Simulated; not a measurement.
# Sr4S5: results and run times by method

Sr4S5 has 9 atoms, and is taken here as neutral and with spin multiplicity 1. A run at the RPA@PBE/def2-TZVP level (317 basis functions) took 22 s, on 4 threads of an Arm Neoverse V1, building on an earlier run. Every run below took under a minute.

Neighbour distances: Sr–Sr 3.61 to 4.15 Å, Sr–S 2.75 to 3.27 Å, S–S 2.61 Å. Single points, computed with an electronic-structure code. Settings: def2-TZVP (317 functions); no search from other starts; core potential; started from an earlier run. Each run used 4 threads of an Arm Neoverse V1.

| Method | Energy (hartree) | Correlation energy (hartree) | HOMO–LUMO gap (eV) | Dipole (D) | Wall time | Notes |
| --- | --- | --- | --- | --- | --- | --- |
| LDA | −2107.19097 | – | 2.29 | – | 4.8 s |  |
| PBE-D4 | −2113.57406 | – | 2.23 | 0.89 | 10 s | also forces |
| r²SCAN-D4 | −2114.34560 | – | 2.73 | – | 21 s |  |
| BHLYP-D4 | −2114.17683 | – | 4.44 | – | 19 s |  |
| PBE0-D4 | −2113.69840 | – | 3.56 | – | 22 s |  |
| ωB97M-V | −2114.04569 | – | 5.82 | – | 52 s |  |
| MP2 | −2111.19827 | −1.57688 | – | – | 17 s | 25 frozen orbitals |
| RPA@PBE | −2111.95471 | −2.45056 | – | – | 22 s | 25 frozen orbitals |

No ratio to PBE-D4 is drawn for the higher levels, since the runs differ in settings.

The RPA@PBE run was launched with `dft run in.yaml --threads 4 --pin off --events-out ev --progress --plain --max-ram 4787MiB`.

Each time is the wall time of a single run on a shared host, where other jobs can slow it. The times of the program are those of a development build of December 2026. The results hold for the settings shown, and need not be converged.
